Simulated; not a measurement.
# How long does CCSD(T) take for CH2BrSi?

CH2BrSi has 5 atoms, and is taken here with a charge of +1 and with spin multiplicity 1. A run at the CCSD(T)/def2-TZVPP level (149 basis functions) finished in 29 s, on 2 threads of an Arm Neoverse V1.

Neighbour distances: C–Br 1.79 Å, Si–C 1.66 Å, Br–H 1.47 Å, Si–H 1.49 Å. Single points, run with an electronic-structure code. Settings: def2-TZVPP (149 functions). Each one ran with 2 threads of an Arm Neoverse V1.

| Method | Energy (hartree) | Correlation energy (hartree) | HOMO–LUMO gap (eV) | Wall time | Notes |
| --- | --- | --- | --- | --- | --- |
| PBE-D4 | −2901.91867 | – | – | 1.5 s |  |
| r²SCAN-D4 | −2902.42516 | – | – | 3.5 s |  |
| B3LYP-D4 | −2902.54405 | – | – | 2.2 s |  |
| PBE0-D4 | −2902.02054 | – | 4.18 | 2.2 s |  |
| ωB97M-V | −2902.30077 | – | – | 8.0 s |  |
| CCSD(T) | −2900.51048 | −0.60359 | – | 29 s | 15 frozen orbitals |

At the same numerical settings on the same kind of machine, r²SCAN-D4 took about 2.3 times as long as PBE-D4, ωB97M-V about 5.3 times and CCSD(T) about 19 times.

The CCSD(T) run was launched with `dft run in.yaml --threads 2 --pin off --events-out ev --progress --plain --max-ram 4352MiB`.

Times are wall-clock times, each measured once on a shared host, where other jobs can slow it. The times of the program are those of a development build of December 2026. Unless noted, its times include a search for a lower state from other starts. Results belong to these settings; their convergence is not shown here.
